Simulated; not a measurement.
# CoSi31 at 4 levels of theory: results, times and hardware

The system is a supercell of composition CoSi31 with a charge of −1 per cell. A run at the HSE06 level (32 atoms, 1×1×1 shifted k mesh) needed 7.4 s, on one NVIDIA H100 GPU and 2 threads of an AMD EPYC 7R13 (Zen 3), building on an earlier run. Every run below took under ten seconds.

Cell: 32 atoms, edges of 9.474 Å, angles of 109.5°, 20.46 Å³ per atom. Single points with forces, run with an electronic-structure code. Settings: a 1×1×1 shifted k mesh; no spin polarisation. Each one ran with one NVIDIA H100 GPU and 2 threads of an AMD EPYC 7R13 (Zen 3).

| Method | Basis | Gap (eV) | Largest force (eV/Å) | Wall time | Notes |
| --- | --- | --- | --- | --- | --- |
| LDA | PAW (an earlier set), 420 eV | 0.37 | 0.266 | 1.5 s |  |
| PBE | PAW (an earlier set), 550 eV | 0.39 | 0.012 | 5.1 s |  |
| r²SCAN | PAW (an earlier set), 500 eV | 0.48 | 0.062 | 3.0 s |  |
| HSE06 | PAW (an earlier set), 420 eV | – | 0.113 | 7.4 s | started from an earlier run; also populations and analysis of states |

No ratio to PBE is drawn for r²SCAN or HSE06, since the runs differ in settings. At one k point in this cell, the results of HSE06 may be off.

Times are wall-clock times, each measured once on a shared host, where other jobs can slow it. Other jobs may have used the GPU too. The times of the program are those of a development build of December 2026. Gaps lie between the cell's highest filled and lowest empty level on the k mesh. The 1×1×1 mesh is coarse, and a denser one would cost more. The results hold for the settings shown, and need not be converged.
